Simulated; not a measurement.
How long does CCSD(T) take for Li4O2?

Li4O2 has 6 atoms, and is taken here with a charge of −1 and with spin multiplicity 2. A run at the CCSD(T)/def2-TZVPPD level (168 basis functions) needed 7.3 min, on 4 threads of an Arm Neoverse V2, building on an earlier run. Every run below took under ten minutes.

Neighbour distances: Li–O 1.61 to 1.81 Å, Li–Li 2.73 to 3.08 Å. Single points, computed with an electronic-structure code. Settings: unrestricted; no search from other starts; started from an earlier run. Hardware for each run: 4 threads of an Arm Neoverse V2.

Method     Basis                        Energy (hartree)  Correlation energy (hartree)  Wall time  Notes
PBE-D4     def2-TZVPD (148 functions)   −180.49773        –                             2.0 s      also forces
B97M-V     def2-TZVPD (148 functions)   −180.77972        –                             11 s
r²SCAN-D4  def2-TZVPD (148 functions)   −180.63849        –                             4.1 s
PBE0-D4    def2-TZVPD (148 functions)   −180.48905        –                             2.6 s
ωB97M-V    def2-TZVPD (148 functions)   −180.65517        –                             9.5 s
CCSD(T)    def2-TZVPPD (168 functions)  −180.41520        −0.73901                      7.3 min    2 frozen orbitals

No ratio to PBE-D4/def2-TZVPD is drawn for the higher levels, since the runs differ in settings. The highest filled level lies above zero in at least one run, where the extra charge is then held only by the finite basis.

The CCSD(T)/def2-TZVPPD run was launched with:
    dft run in.yaml --threads 4 --pin off --events-out ev --progress --plain --max-ram 3916MiB

Times are wall-clock times, each measured once on a shared host, where other jobs can slow it. The times of the program are those of a development build of December 2026. The results hold for the settings shown, and need not be converged.
